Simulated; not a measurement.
# How long does PBE0 take for TaNH2Cl2F2?

TaNH2Cl2F2 has 8 atoms, and is taken here as neutral and with spin multiplicity 1. A geometry optimisation at the PBE0/def2-SVP level (120 basis functions) needed 43 s, on 2 threads of an Arm Neoverse V2.

Neighbour distances at the start: Ta–Cl 2.47 Å, Ta–F 1.93 Å, Ta–N 2.16 Å, N–H 1.06 Å. Geometry optimisation, computed with an electronic-structure code. Settings: def2-SVP (120 functions); core potential. PBE0 took 43 s on 2 threads of an Arm Neoverse V2. Result: energy −1232.30998 hartree, dipole 2.73 D.

Neighbour distances at the start: Ta–Cl 2.47 Å, Ta–F 1.93 Å, Ta–N 2.16 Å, N–H 1.06 Å. Geometry optimisation, computed with an electronic-structure code. Settings: def2-SVP (120 functions); core potential. PBE took 12 s on 4 threads of an Arm Neoverse V2. Result: energy −1232.29165 hartree, dipole 2.65 D.

The PBE0 run was launched with `dft run input.yaml --threads 2 --pin off --max-ram 3072MiB --backend cpu --events-out ev --progress --plain --runs-dir out`.

Each time is the wall time of a single run on a shared host, where other jobs can slow it. The program was a development build of December 2026, and later builds may differ in speed. Unless noted, its times include a search for a lower state from other starts. The results hold for the settings shown, and need not be converged.
